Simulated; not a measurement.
# C8H18Cl2Si at 12 levels of theory: results, times and hardware

C8H18Cl2Si (SMILES CC(C)(C)[Si](Cl)(Cl)C(C)(C)C) has 29 atoms, and is taken here as neutral and with spin multiplicity 1. A run at the CCSD(T)/def2-TZVPP level (626 basis functions) needed 77 s, on one NVIDIA H100 GPU and 10 threads of an AMD EPYC 7R13 (Zen 3). Every run below took under five minutes.

Neighbour distances: Si–Cl 2.07 Å, Si–C 1.90 Å, C–C 1.53 Å, C–H 1.09 to 1.10 Å. Single points, run with an electronic-structure code. Each one ran with one NVIDIA H100 GPU and 10 threads of an AMD EPYC 7R13 (Zen 3).

| Method | Basis | Energy (hartree) | Correlation energy (hartree) | HOMO–LUMO gap (eV) | Dipole (D) | Wall time | Notes |
| --- | --- | --- | --- | --- | --- | --- | --- |
| BLYP-D4 | def2-TZVPP (626 functions) | −1525.72411 | – | 6.46 | – | 2.3 s |  |
| revPBE-D4 | def2-TZVPP (626 functions) | −1525.62811 | – | 6.48 | – | 2.4 s |  |
| B97M-V | def2-TZVPP (626 functions) | −1525.58955 | – | 6.90 | – | 3.5 s |  |
| r²SCAN-D4 | def2-TZVPP (626 functions) | −1525.60522 | – | 7.01 | 2.29 | 2.9 s | also forces |
| HF | cc-pVTZ (594 functions) | −1521.64202 | – | – | 2.53 | 2.6 s | also forces |
| HSE06-D4 | def2-TZVPP (626 functions) | −1525.04756 | – | 7.74 | – | 2.9 s |  |
| PBE0-D4 | def2-TZVPP (626 functions) | −1525.09203 | – | 8.51 | – | 2.5 s |  |
| r²SCAN0-D4 | def2-TZVPP (626 functions) | −1525.57722 | – | 8.93 | – | 2.6 s |  |
| B2PLYP | def2-TZVPP (626 functions) | −1525.18619 | – | – | – | 3.8 s | 23 frozen orbitals |
| MP2 | def2-QZVPP (1206 functions) | −1523.74598 | −2.06522 | – | – | 7.0 s | 23 frozen orbitals |
| RPA@PBE | def2-TZVPP (626 functions) | −1524.73198 | −3.21489 | – | – | 4.2 s | 23 frozen orbitals |
| CCSD(T) | def2-TZVPP (626 functions) | −1523.76394 | −2.13139 | – | – | 77 s | 23 frozen orbitals |

No ratio to BLYP-D4/def2-TZVPP is drawn for the higher levels, because of different settings or a GPU on a shared host.

The CCSD(T)/def2-TZVPP run was launched with `dft run in.yaml --threads 10 --pin off --events-out ev --progress --plain --max-ram 110592MiB --backend cuda --devices 0, --max-vram 75GiB`.

Times are wall-clock times, each measured once on a host shared with other jobs, which makes it rough. The times of the program are those of a development build of December 2026. Unless noted, its times include a search for a lower state from other starts. Results belong to these settings; their convergence is not shown here.
